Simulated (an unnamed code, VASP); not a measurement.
# Timings for Ta7GeO19: PBEsol, HSE06 and more

The system is a supercell of composition Ta7GeO19 with a charge of +1 per cell. A run at the HSE06 level (27 atoms, 1×1×1 shifted k mesh) needed 18 s in the unnamed code, on 8 threads of an Intel Xeon 6975P-C (Granite Rapids).

Cell: 27 atoms, edges of 12.505, 6.727 and 13.272 Å, angles of 68.6°, 30.1° and 81.3°, 18.07 Å³ per atom. Single points with forces, run with the unnamed code. Settings: no spin polarisation. Each run used 8 threads of an Intel Xeon 6975P-C (Granite Rapids).

| Method | Basis | k mesh | Gap (eV) | Largest force (eV/Å) | Wall time |
| --- | --- | --- | --- | --- | --- |
| PBEsol | PAW (an earlier set), 420 eV | 2×2×2 shifted | 3.19 | 0.058 | 4.6 s |
| r²SCAN | PAW (an earlier set), 500 eV | 1×1×1 shifted | 3.70 | 0.316 | 3.3 s |
| HSE06 | PAW (an earlier set), 420 eV | 1×1×1 shifted | 4.77 | 0.372 | 18 s |

No ratio to PBEsol is drawn for r²SCAN or HSE06, since the runs differ in settings.

Cell: 27 atoms, edges of 12.505, 6.727 and 13.272 Å, angles of 68.6°, 30.1° and 81.3°, 18.07 Å³ per atom. Its atoms' positions may differ from those above. Single points with forces and stress, computed with VASP 6.6.1. Settings: plane waves to 520 eV with PAW (Ge_d, O, Ta_pv); a 1×1×1 k mesh; no spin polarisation.

| Method | Largest force (eV/Å) | Hardware | Notes |
| --- | --- | --- | --- |
| PBEsol | 0.219 | 1 MPI rank, AMD EPYC (Zen 5) | also fields on a grid |
| PBE0 | 0.407 | 1 × NVIDIA H100 + 1 MPI rank, AMD EPYC 7R13 (Zen 3) | PRECFOCK = Fast |

The HSE06 run was launched with `dft run input.yaml --threads 8 --pin off --max-ram 19783MiB --backend cpu --events-out ev --progress --plain --runs-dir out`.

Each time is the wall time of a single run on a shared host, where other jobs can slow it. The unnamed code was a development build of December 2026, and later builds may differ in speed. Gaps lie between the cell's highest filled and lowest empty level on the k mesh. The 1×1×1 mesh is coarse, and a denser one would cost more. The results hold for the settings shown, and need not be converged.
